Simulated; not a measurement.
What HF and r²SCAN cost for CH2FInO

CH2FInO has 6 atoms, and is taken here as neutral and with spin multiplicity 1. A run at the r²SCAN-D4/def2-SVP level (78 basis functions) finished in 1.1 s, on 1 thread of an Intel Xeon 6975P-C (Granite Rapids). Every run below took under ten seconds.

Neighbour distances include: In–O 2.50 Å, In–C 2.35 Å, C–F 1.52 Å, C–O 1.41 Å. Single points, computed with an electronic-structure code. Each run used 1 thread of an Intel Xeon 6975P-C (Granite Rapids).

Method     Basis                    Energy (hartree)  HOMO–LUMO gap (eV)  Wall time  Notes
r²SCAN-D4  def2-SVP (78 functions)  −404.27474        3.41                1.1 s      no search from other starts; core potential
HF         STO-3G (44 functions)    −5893.23619       –                   0.42 s

No ratio is drawn from the two times, since the runs differ in settings.

The r²SCAN-D4/def2-SVP run was launched with:
    dft run input.yaml --threads 1 --pin off --max-ram 2610MiB --events-out events.jsonl --progress --plain --runs-dir runs

Each time is the wall time of a single run on a shared host, where other jobs can slow it. The program was a development build of December 2026, and later builds may differ in speed. Unless noted, its times include a search for a lower state from other starts. Results belong to these settings; their convergence is not shown here.
